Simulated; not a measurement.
# C4H5BClF at 2 levels of theory: results, times and hardware

C4H5BClF (SMILES C=C1C(Cl)C1BF) has 12 atoms, and is taken here as neutral and with spin multiplicity 1. A run at the r²SCAN-D4/def2-SVP level (127 basis functions) took 2.2 s, on 2 threads of an Intel Xeon at 2.7 GHz.

Neighbour distances include: C–Cl 1.76 Å, B–F 1.32 Å, C–C 1.31 to 1.54 Å, B–C 1.55 Å. Single points, run with an electronic-structure code. Hardware for each run: 2 threads of an Intel Xeon at 2.7 GHz.
- r²SCAN-D4 (def2-SVP, 127 functions; no search from other starts): 2.2 s; energy −739.77357 hartree
- HF (STO-3G, 44 functions): 0.37 s; energy −729.49083 hartree

No ratio is drawn from the two times, since the runs differ in settings.

The r²SCAN-D4/def2-SVP run was launched with `dft run input.yaml --threads 2 --pin off --max-ram 4350MiB --events-out events.jsonl --progress --plain --runs-dir runs`.

Each time is the wall time of a single run on a shared host, where other jobs can slow it. The program was a development build of December 2026, and later builds may differ in speed. Unless noted, its times include a search for a lower state from other starts. Results belong to these settings; their convergence is not shown here.
